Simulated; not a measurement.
# What r²SCAN and CCSD(T) cost for CH3FSSn

CH3FSSn (SMILES [F][Sn]1=[SH][CH2]1) has 7 atoms, and is taken here as neutral and with spin multiplicity 1. A run at the CCSD(T)/def2-SVP level (87 basis functions) finished in 11 s, on 1 thread of an Intel Xeon Platinum 8259CL (Cascade Lake). Every run below took under a minute.

Neighbour distances include: Sn–S 2.79 Å, Sn–F 1.99 Å, Sn–C 2.23 Å, C–S 1.85 Å. Single points, computed with an electronic-structure code. Settings: core potential. Hardware for each run: 1 thread of an Intel Xeon Platinum 8259CL (Cascade Lake).

| Method | Basis | Energy (hartree) | Correlation energy (hartree) | HOMO–LUMO gap (eV) | Dipole (D) | Wall time | Notes |
| --- | --- | --- | --- | --- | --- | --- | --- |
| PBE0 | def2-TZVPD (206 functions) | −752.08501 | – | 4.76 | 2.41 | 14 s | also forces |
| MP2 | def2-TZVPP (196 functions) | −750.95569 | −0.92035 | – | – | 9.6 s | 11 frozen orbitals |
| CCSD(T) | def2-SVP (87 functions) | −750.32522 | −0.61301 | – | – | 11 s | 11 frozen orbitals |

No ratio to PBE0/def2-TZVPD is drawn for MP2/def2-TZVPP or CCSD(T)/def2-SVP, since the runs differ in settings.

Another geometry was used too. Neighbour distances include: Sn–S 2.70 Å, Sn–F 2.05 Å, Sn–C 2.29 Å, C–S 1.86 Å. Single point, computed with an electronic-structure code. Settings: def2-SVP (87 functions); no search from other starts; core potential. r²SCAN-D4 took 2.8 s on 1 thread of an Intel Xeon Platinum 8259CL (Cascade Lake). Result: energy −752.01931 hartree.

The CCSD(T)/def2-SVP run was launched with `dft run input.yaml --threads 1 --pin off --max-ram 2610MiB --events-out events.jsonl --progress --plain --runs-dir runs`.

Each time is the wall time of a single run on a host shared with other jobs, which makes it rough. The times of the program are those of a development build of December 2026. Unless noted, its times include a search for a lower state from other starts. The results hold for the settings shown, and need not be converged.
